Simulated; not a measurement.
What PBE and CCSD(T) cost for Cu2Se3

Cu2Se3 has 5 atoms, and is taken here as neutral and with spin multiplicity 1. A run at the CCSD(T)/def2-SVP level (158 basis functions) needed 54 s, on 4 threads of an Arm Neoverse V2, building on an earlier run.

Neighbour distances: Se–Se 2.47 Å, Cu–Se 2.39 to 2.74 Å, Cu–Cu 2.50 Å. Single points, run with an electronic-structure code. Settings: no search from other starts. Each run used 4 threads of an Arm Neoverse V2.

Method     Basis                      Energy (hartree)  Correlation energy (hartree)  HOMO–LUMO gap (eV)  Dipole (D)  Wall time  Notes
BLYP-D4    def2-TZVP (234 functions)  −10486.17750      –                             1.26                –           4.7 s      started from an earlier run
PBE-D4     def2-TZVP (234 functions)  −10484.31032      –                             1.29                1.30        5.5 s      started from an earlier run; also forces
r²SCAN-D4  def2-TZVP (234 functions)  −10485.79731      –                             1.54                –           11 s       started from an earlier run
HF         6-31G (135 functions)      −10475.77569      –                             8.72                –           2.7 s
B3LYP-D4   6-31G (135 functions)      −10484.25718      –                             2.25                –           4.3 s
BHLYP-D4   def2-TZVP (234 functions)  −10485.68947      –                             5.12                –           12 s       started from an earlier run
PBE0-D4    def2-TZVP (234 functions)  −10484.51976      –                             3.24                –           13 s       started from an earlier run
MP2        def2-TZVP (234 functions)  −10479.18480      −1.67842                      –                   –           12 s       45 frozen orbitals; started from an earlier run
RPA@PBE    def2-TZVP (234 functions)  −10479.58852      −2.25216                      –                   –           11 s       45 frozen orbitals; started from an earlier run
CCSD(T)    def2-SVP (158 functions)   −10477.46347      −1.30668                      –                   –           54 s       45 frozen orbitals; started from an earlier run

With matching settings and hardware, B3LYP-D4/6-31G took about 1.6 times as long as HF/6-31G. No ratio to HF/6-31G is drawn for the other higher levels, since the runs differ in settings.

The CCSD(T)/def2-SVP run was launched with:
    dft run in.yaml --threads 4 --pin off --events-out ev --progress --plain --max-ram 4787MiB

Times are wall-clock times, each measured once on a shared host, where other jobs can slow it. The program was a development build of December 2026, and later builds may differ in speed. Results belong to these settings; their convergence is not shown here.
